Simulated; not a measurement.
# How long does MP2 take for C9H12MoO3?

C9H12MoO3 has 25 atoms, and is taken here as neutral and with spin multiplicity 3, which need not be its ground state. A run at the MP2/def2-SVP level (259 basis functions) needed 2.5 min, on 4 threads of an Intel Xeon at 2.5 GHz, building on an earlier run. Every run below took under ten minutes.

Neighbour distances: Mo–C 2.02 to 2.53 Å, C–O 1.17 Å, C–C 1.41 Å, C–H 1.10 to 1.11 Å. Single points, run with an electronic-structure code. Settings: unrestricted; no search from other starts; core potential; started from an earlier run. Each run used 4 threads of an Intel Xeon at 2.5 GHz.
- PBE-D4 (def2-TZVP, 484 functions): 1.8 min; energy −643.61242 hartree
- r²SCAN-D4 (def2-TZVP, 484 functions): 2.8 min; energy −643.96762 hartree
- BHLYP-D4 (def2-TZVP, 484 functions): 4.1 min; energy −643.74569 hartree
- PBE0-D4 (def2-TZVP, 484 functions): 4.4 min; energy −643.55693 hartree
- r²SCAN0-D4 (def2-TZVP, 484 functions): 5.6 min; energy −643.80350 hartree
- MP2 (def2-SVP, 259 functions; 12 frozen orbitals): 2.5 min; energy −641.51566 hartree, correlation energy −2.23726 hartree

No ratio to PBE-D4/def2-TZVP is drawn for the higher levels, because of different settings or a start from an earlier run.

The MP2/def2-SVP run was launched with `dft run in.yaml --threads 4 --pin off --events-out ev --progress --plain --max-ram 9574MiB`.

Times are wall-clock times, each measured once on a shared host, where other jobs can slow it. The times of the program are those of a development build of December 2026. Results belong to these settings; their convergence is not shown here.
